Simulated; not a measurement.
# Si3H4Cl2 at 2 levels of theory: results, times and hardware

Si3H4Cl2 has 9 atoms, and is taken here as neutral and with spin multiplicity 1. A run at the CCSD(T)/def2-SVP level (110 basis functions) finished in 4.2 s, on 2 threads of an Intel Xeon 6975P-C (Granite Rapids). Every run below took under ten seconds.

Neighbour distances: Si–Cl 2.12 to 2.63 Å, Si–Si 2.34 to 2.39 Å, Si–H 1.49 to 1.50 Å. Single points, computed with an electronic-structure code. Hardware for each run: 2 threads of an Intel Xeon 6975P-C (Granite Rapids).

| Method | Basis | Energy (hartree) | Correlation energy (hartree) | Wall time | Notes |
| --- | --- | --- | --- | --- | --- |
| MP2 | def2-TZVPP (266 functions) | −1788.94768 | −0.72682 | 5.7 s | 25 frozen orbitals |
| CCSD(T) | def2-SVP (110 functions) | −1788.22791 | −0.63086 | 4.2 s | 25 frozen orbitals |

No cost ratio is given, since the runs differ in settings.

The CCSD(T)/def2-SVP run was launched with `dft run input.yaml --threads 2 --pin off --max-ram 4350MiB --events-out events.jsonl --progress --plain --runs-dir runs`.

Each time is the wall time of a single run on a shared host, where other jobs can slow it. The times of the program are those of a development build of December 2026. Unless noted, its times include a search for a lower state from other starts. Results belong to these settings; their convergence is not shown here.
